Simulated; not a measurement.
# What PBE and RPA@PBE cost for B8H13

B8H13 has 21 atoms, and is taken here with a charge of −1 and with spin multiplicity 1. A run at the RPA@PBE/def2-SVPD level (264 basis functions) took 16 s, on 4 threads of an Arm Neoverse V1, building on an earlier run. Every run below took under a minute.

Neighbour distances: B–B 1.70 to 1.99 Å, B–H 1.20 to 1.43 Å. Single points, computed with an electronic-structure code. Settings: no search from other starts. Hardware for each run: 4 threads of an Arm Neoverse V1.

| Method | Basis | Energy (hartree) | Correlation energy (hartree) | HOMO–LUMO gap (eV) | Wall time | Notes |
| --- | --- | --- | --- | --- | --- | --- |
| PBE-D4 | def2-TZVPD (413 functions) | −206.38380 | – | 3.85 | 14 s | started from an earlier run; also forces |
| r²SCAN-D4 | def2-TZVPD (413 functions) | −206.58257 | – | 4.21 | 19 s | started from an earlier run |
| HF | STO-3G (53 functions) | −202.33133 | – | 13.08 | 0.35 s |  |
| PBE0-D4 | def2-TZVPD (413 functions) | −206.44299 | – | 5.64 | 21 s | started from an earlier run |
| MP2 | def2-SVPD (264 functions) | −205.67653 | −0.89224 | – | 9.0 s | 8 frozen orbitals; started from an earlier run |
| RPA@PBE | def2-SVPD (264 functions) | −206.26598 | −1.54572 | – | 16 s | 8 frozen orbitals; started from an earlier run |

No ratio to PBE-D4/def2-TZVPD is drawn for the higher levels, since the runs differ in settings.

The RPA@PBE/def2-SVPD run was launched with `dft run in.yaml --threads 4 --pin off --events-out ev --progress --plain --max-ram 4787MiB`.

Each time is the wall time of a single run on a shared host, where other jobs can slow it. The times of the program are those of a development build of December 2026. Results belong to these settings; their convergence is not shown here.
